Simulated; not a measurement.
# C14H6F6S3: results and run times by method

C14H6F6S3 has 29 atoms, and is taken here with a charge of −1 and with spin multiplicity 2. A run at the RPA@HF/def2-SVPD level (547 basis functions) finished in 26 s, on one NVIDIA H100 GPU and 2 threads of an AMD EPYC 7R13 (Zen 3). Every run below took under a minute.

Neighbour distances: C–S 1.74 to 1.75 Å, C–F 1.35 to 1.36 Å, C–C 1.38 to 1.50 Å, C–H 1.10 Å. Single points, run with an electronic-structure code. Settings: unrestricted; density fitting. Each run used one NVIDIA H100 GPU and 2 threads of an AMD EPYC 7R13 (Zen 3).
- PBE-D4 (def2-TZVP, 767 functions; no search from other starts; started from an earlier run): 20 s; energy −2329.63342 hartree
- PBE0-D4 (def2-TZVP, 767 functions; no search from other starts): 17 s; energy −2329.73492 hartree
- RPA@HF (def2-SVPD, 547 functions; 35 frozen orbitals): 26 s; energy −2325.39246 hartree, correlation energy −3.72045 hartree

No ratio to PBE-D4/def2-TZVP is drawn for PBE0-D4/def2-TZVP or RPA@HF/def2-SVPD, since the runs differ in settings. The highest filled level lies above zero in at least one run, where the extra charge is then held only by the finite basis. ⟨S²⟩ of the unrestricted determinant reaches 1.36, against 0.75 for a pure spin state. A busy host probably lengthened the runs of PBE-D4/def2-TZVP, PBE0-D4/def2-TZVP and RPA@HF/def2-SVPD.

The RPA@HF/def2-SVPD run was launched with `dft run in.yaml --threads 2 --pin off --events-out ev --progress --plain --max-ram 32768MiB --backend cuda --devices 0, --max-vram 18GiB`.

Each time is the wall time of a single run on a host shared with other jobs, which makes it rough. Other jobs may have used the GPU too. The times of the program are those of a development build of December 2026. Unless noted, its times include a search for a lower state from other starts. The results hold for the settings shown, and need not be converged.
